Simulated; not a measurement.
# The cost of calculations on Sr2TiO4

The system is a crystal of composition Sr2TiO4. A relaxation of cell and atoms at the r²SCAN level (7 atoms, 10×10×10 k mesh) needed 4.2 min, on 1 thread of an Arm Neoverse V1. Every run below took under five minutes.

Starting cell: 7 atoms, space group I4/mmm, edges of 6.873 Å, angles of 147.1°, 147.1° and 47.3°, 13.66 Å³ per atom. Relaxations of cell and atoms, run with an electronic-structure code. Settings: a 10×10×10 k mesh; no spin polarisation.
- PBE (plane waves to 420 eV with PAW): 96 s on 1 thread of an Intel Xeon 6975P-C (Granite Rapids); relaxed volume 13.89 Å³/atom, gap 1.99 eV
- r²SCAN (plane waves to 500 eV with PAW): 4.2 min on 1 thread of an Arm Neoverse V1; relaxed volume 13.59 Å³/atom, gap 2.43 eV

No ratio is drawn from the two times, since the runs differ in hardware and settings.

The r²SCAN run was launched with `dft run input.yaml --threads 1 --pin off --max-ram 2560MiB --backend cpu --events-out ev --progress --plain --runs-dir out`.

Each time is the wall time of a single run on a host shared with other jobs, which makes it rough. The times of the program are those of a development build of December 2026. Gaps are read on the k mesh, which can miss the band edges. The results hold for the settings shown, and need not be converged.
